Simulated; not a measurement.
# What HF and r²SCAN cost for GaH2TeCl2

GaH2TeCl2 (SMILES [Cl][GaH][TeH+]Cl) has 6 atoms, and is taken here with a charge of +1 and with spin multiplicity 1. A run at the r²SCAN-D4/def2-SVP level (104 basis functions) took 1.6 s, on 2 threads of an Intel Xeon Platinum 8375C (Ice Lake). Every run below took under ten seconds.

Neighbour distances include: Ga–Te 2.79 Å, Te–Cl 2.28 Å, Ga–Cl 2.06 Å, Te–H 1.64 Å. Single points, run with an electronic-structure code. Hardware for each run: 2 threads of an Intel Xeon Platinum 8375C (Ice Lake).
- r²SCAN-D4 (def2-SVP, 104 functions; no search from other starts; core potential): 1.6 s; energy −3113.76044 hartree
- HF (STO-3G, 65 functions): 0.83 s; energy −9358.22131 hartree

No cost ratio is given, since the runs differ in settings.

The r²SCAN-D4/def2-SVP run was launched with `dft run input.yaml --threads 2 --pin off --max-ram 4350MiB --events-out events.jsonl --progress --plain --runs-dir runs`.

Each time is the wall time of a single run on a host shared with other jobs, which makes it rough. The program was a development build of December 2026, and later builds may differ in speed. Unless noted, its times include a search for a lower state from other starts. The results hold for the settings shown, and need not be converged.
